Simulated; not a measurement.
# The cost of calculations on C2H9SbSi

C2H9SbSi (SMILES C[CH2][SbH][SiH3]) has 13 atoms, and is taken here as neutral and with spin multiplicity 1. A run at the CCSD(T)/def2-TZVPP level (280 basis functions) needed 4.6 min, on 4 threads of an Arm Neoverse V2. Every run below took under five minutes.

Neighbour distances include: Si–Sb 2.57 Å, C–Sb 2.18 Å, C–C 1.52 Å, Sb–H 1.71 Å. Single points, computed with an electronic-structure code. Settings: core potential. Each one ran with 4 threads of an Arm Neoverse V2.

| Method | Basis | Energy (hartree) | Correlation energy (hartree) | HOMO–LUMO gap (eV) | Dipole (D) | Wall time | Notes |
| --- | --- | --- | --- | --- | --- | --- | --- |
| BLYP-D4 | def2-TZVPP (280 functions) | −611.31201 | – | 4.64 | – | 2.1 s |  |
| revPBE-D4 | def2-TZVPP (280 functions) | −611.39453 | – | 4.71 | – | 2.0 s |  |
| B97M-V | def2-TZVPP (280 functions) | −611.32968 | – | 4.95 | – | 9.5 s |  |
| r²SCAN-D4 | def2-TZVPP (280 functions) | −611.41931 | – | 5.13 | 1.06 | 4.9 s | also forces |
| HSE06-D4 | def2-TZVPP (280 functions) | −611.17834 | – | 5.61 | – | 3.3 s |  |
| PBE0-D4 | def2-TZVPP (280 functions) | −611.19308 | – | 6.36 | – | 3.0 s |  |
| r²SCAN0-D4 | def2-TZVPP (280 functions) | −611.38018 | – | 6.66 | – | 4.8 s |  |
| PBE-QIDH | def2-TZVPP (280 functions) | −610.88939 | – | – | – | 6.0 s | 11 frozen orbitals |
| MP2 | def2-QZVPP (536 functions) | −610.32957 | −1.11768 | – | – | 25 s | 11 frozen orbitals |
| RPA@PBE | def2-TZVPP (280 functions) | −610.52941 | −1.38637 | – | – | 6.5 s | 11 frozen orbitals |
| CCSD(T) | def2-TZVPP (280 functions) | −610.11919 | −0.92199 | – | – | 4.6 min | 11 frozen orbitals |

On like hardware and at like settings, PBE-QIDH/def2-TZVPP took about 2.9 times as long as BLYP-D4/def2-TZVPP, RPA@PBE/def2-TZVPP about 3.1 times and CCSD(T)/def2-TZVPP about 130 times. No ratio to BLYP-D4/def2-TZVPP is drawn for r²SCAN-D4/def2-TZVPP or MP2/def2-QZVPP, since the runs differ in settings.

The CCSD(T)/def2-TZVPP run was launched with `dft run in.yaml --threads 4 --pin off --events-out ev --progress --plain --max-ram 10444MiB`.

Each time is the wall time of a single run on a host shared with other jobs, which makes it rough. The program was a development build of December 2026, and later builds may differ in speed. Unless noted, its times include a search for a lower state from other starts. Results belong to these settings; their convergence is not shown here.
